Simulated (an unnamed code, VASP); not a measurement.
# Timings for KTlS2: r²SCAN

The system is a crystal of composition KTlS2. A relaxation of cell and atoms at the r²SCAN+rVV10 level (8 atoms, 4×4×4 k mesh) needed 39 min in VASP, with 1 MPI rank on an AMD EPYC (Zen 5).

Starting cell: 8 atoms, space group I4/mcm, edges of 6.443 Å, angles of 106.5°, 106.5° and 115.7°, 25.50 Å³ per atom. Relaxation of cell and atoms, computed with VASP 6.6.1. Settings: plane waves to 550 eV with PAW (K_sv, S, Tl_d); a 4×4×4 k mesh; no spin polarisation. r²SCAN+rVV10 took 39 min with 1 MPI rank on an AMD EPYC (Zen 5). Result: relaxed volume 25.60 Å³/atom, gap 1.80 eV.

The time of r²SCAN+rVV10 includes a first relaxation with PBE, which took 9.2 min.

Starting cell: 8 atoms, space group P1, edges of 6.454, 6.438 and 6.421 Å, angles of 106.2°, 106.7° and 116.6°, 25.15 Å³ per atom. Relaxation of cell and atoms, computed with the unnamed code. Settings: plane waves to 420 eV with PAW; a 4×4×4 k mesh; no spin polarisation. PBEsol result: relaxed volume 25.50 Å³/atom, gap 1.42 eV.

Each step of the r²SCAN+rVV10 run was launched with `mpirun -np 1 vasp_std > vasp.out`.

Each time is the wall time of a single run on a shared host, where other jobs can slow it. Gaps are read on the k mesh, which can miss the band edges. Results belong to these settings; their convergence is not shown here.
